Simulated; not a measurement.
# Si2NH7SO: results and run times by method

Si2NH7SO (SMILES N[SiH2][SiH](O)S) has 12 atoms, and is taken here as neutral and with spin multiplicity 1. A run at the CCSD(T)/def2-TZVPP level (286 basis functions) finished in 3.8 min, on 4 threads of an Arm Neoverse V2. Every run below took under five minutes.

Neighbour distances include: Si–S 2.15 Å, Si–Si 2.34 Å, Si–O 1.65 Å, Si–N 1.73 Å. Single points, computed with an electronic-structure code. Each run used 4 threads of an Arm Neoverse V2.

| Method | Basis | Energy (hartree) | Correlation energy (hartree) | HOMO–LUMO gap (eV) | Dipole (D) | Wall time | Notes |
| --- | --- | --- | --- | --- | --- | --- | --- |
| PBE-D4 | def2-TZVPP (286 functions) | −1110.94797 | – | 4.74 | 1.85 | 3.0 s | also forces |
| r²SCAN-D4 | def2-TZVPP (286 functions) | −1111.41821 | – | 5.35 | 1.86 | 6.0 s | also forces |
| B3LYP-D4 | def2-TZVPP (286 functions) | −1111.64436 | – | 6.41 | 1.82 | 6.5 s | also forces |
| PBE0-D4 | def2-TZVPP (286 functions) | −1111.04325 | – | 6.83 | – | 4.1 s |  |
| ωB97X-V | def2-TZVPP (286 functions) | −1111.36839 | – | 11.15 | – | 9.5 s |  |
| B2PLYP | def2-TZVPP (286 functions) | −1111.09943 | – | – | – | 7.0 s | 17 frozen orbitals |
| MP2 | def2-QZVPP (534 functions) | −1109.97567 | −0.95098 | – | – | 27 s | 17 frozen orbitals |
| CCSD(T) | def2-TZVPP (286 functions) | −1109.96185 | −0.97322 | – | – | 3.8 min | 17 frozen orbitals |

With matching settings and hardware, r²SCAN-D4/def2-TZVPP took about 2.0 times as long as PBE-D4/def2-TZVPP, and B3LYP-D4/def2-TZVPP about 2.2 times. No ratio to PBE-D4/def2-TZVPP is drawn for the other higher levels, since the runs differ in settings.

The CCSD(T)/def2-TZVPP run was launched with `dft run in.yaml --threads 4 --pin off --events-out ev --progress --plain --max-ram 10444MiB`.

Each time is the wall time of a single run on a shared host, where other jobs can slow it. The times of the program are those of a development build of December 2026. Unless noted, its times include a search for a lower state from other starts. Results belong to these settings; their convergence is not shown here.
